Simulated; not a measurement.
# The cost of calculations on GaSi2H5

GaSi2H5 has 8 atoms, and is taken here as neutral and with spin multiplicity 1. A run at the r²SCAN-D4/def2-SVP level (93 basis functions) took 6.0 s, on 1 thread of an AMD EPYC (Zen 3). Every run below took under ten seconds.

Neighbour distances: Ga–Si 2.39 to 2.48 Å, Si–H 1.48 to 1.53 Å. No bond of normal length joins GaSi2H4 and H, which come within 1.97 Å. Single points, run with an electronic-structure code. Each one ran with 1 thread of an AMD EPYC (Zen 3).

| Method | Basis | Energy (hartree) | HOMO–LUMO gap (eV) | Wall time | Notes |
| --- | --- | --- | --- | --- | --- |
| r²SCAN-D4 | def2-SVP (93 functions) | −2506.26190 | 2.79 | 6.0 s | no search from other starts |
| HF | STO-3G (41 functions) | −2474.85345 | – | 4.2 s |  |

No ratio is drawn from the two times, since the runs differ in settings.

The r²SCAN-D4/def2-SVP run was launched with `dft run input.yaml --threads 1 --pin off --max-ram 2610MiB --events-out events.jsonl --progress --plain --runs-dir runs`.

Each time is the wall time of a single run on a host shared with other jobs, which makes it rough. The program was a development build of December 2026, and later builds may differ in speed. Unless noted, its times include a search for a lower state from other starts. Results belong to these settings; their convergence is not shown here.
